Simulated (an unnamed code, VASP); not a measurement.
# Cu24CO: results and run times by method

The system is a slab of composition Cu24CO. A run at the r²SCAN level (26 atoms, 4×6×1 k mesh) finished in VASP, with 1 MPI rank on an AMD EPYC (Zen 5).

Cell: 26 atoms, edges of 5.112, 5.112 and 28.436 Å, angles of 90°, 90° and 60°. Single points with forces, run with the unnamed code. Settings: plane waves to 420 eV with PAW; a 12×12×1 k mesh; no spin polarisation. Each one ran with 8 threads of an Intel Xeon 6975P-C (Granite Rapids).

| Method | Gap (eV) | Largest force (eV/Å) | Wall time |
| --- | --- | --- | --- |
| PBE | none | 0.086 | 32 s |
| RPBE | none | 0.502 | 29 s |

Another structure of this composition: 26 atoms, edges of 7.230, 5.112 and 22.390 Å, angles of 90°. Single point with forces and stress, computed with VASP 6.6.1. Settings: plane waves to 580 eV with PAW (C, Cu, O); a 4×6×1 k mesh; no spin polarisation; r²SCAN. Result: no gap, largest force 0.966 eV/Å.

The forces show that the atoms are well away from equilibrium. r²SCAN includes a first step with PBE.

Each step of the r²SCAN run was launched with `mpirun -np 1 vasp_std > vasp.out`.

Times are wall-clock times, each measured once on a shared host, where other jobs can slow it. The unnamed code was a development build of December 2026, and later builds may differ in speed. Results belong to these settings; their convergence is not shown here.
